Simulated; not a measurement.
# What PBE and PBE0 cost for CuH8O4

CuH8O4 has 13 atoms, and is taken here with a charge of +1 and with spin multiplicity 1. A run at the PBE0-D4/def2-TZVP level (217 basis functions) finished in 1.8 s, on 4 threads of an Intel Xeon 6975P-C (Granite Rapids). Every run below took under a minute.

Neighbour distances: Cu–O 1.96 Å, O–H 0.98 Å. Single points, computed with an electronic-structure code. Settings: def2-TZVP (217 functions); no search from other starts. Each run used 4 threads of an Intel Xeon 6975P-C (Granite Rapids).

| Method | Energy (hartree) | HOMO–LUMO gap (eV) | Wall time | Notes |
| --- | --- | --- | --- | --- |
| PBE-D4 | −1945.62610 | 1.65 | 1.2 s | started from an earlier run |
| CAM-B3LYP-D4 | −1946.21060 | 6.57 | 2.2 s | started from an earlier run |
| PBE0-D4 | −1945.62800 | 4.35 | 1.8 s |  |

No ratio to PBE-D4 is drawn for CAM-B3LYP-D4 or PBE0-D4, because of different settings or a start from an earlier run.

The starting geometry is the same as above. Geometry optimisation, computed with an electronic-structure code. Settings: def2-SVP (127 functions); no search from other starts. r²SCAN-D4 took 31 s on 4 threads of an Intel Xeon 6975P-C (Granite Rapids). Result: energy −1945.44551 hartree, HOMO–LUMO gap 4.55 eV.

The PBE0-D4/def2-TZVP run was launched with `dft run in.yaml --threads 4 --pin off --events-out ev --progress --plain --max-ram 8704MiB`.

Times are wall-clock times, each measured once on a shared host, where other jobs can slow it. The program was a development build of December 2026, and later builds may differ in speed. The results hold for the settings shown, and need not be converged.
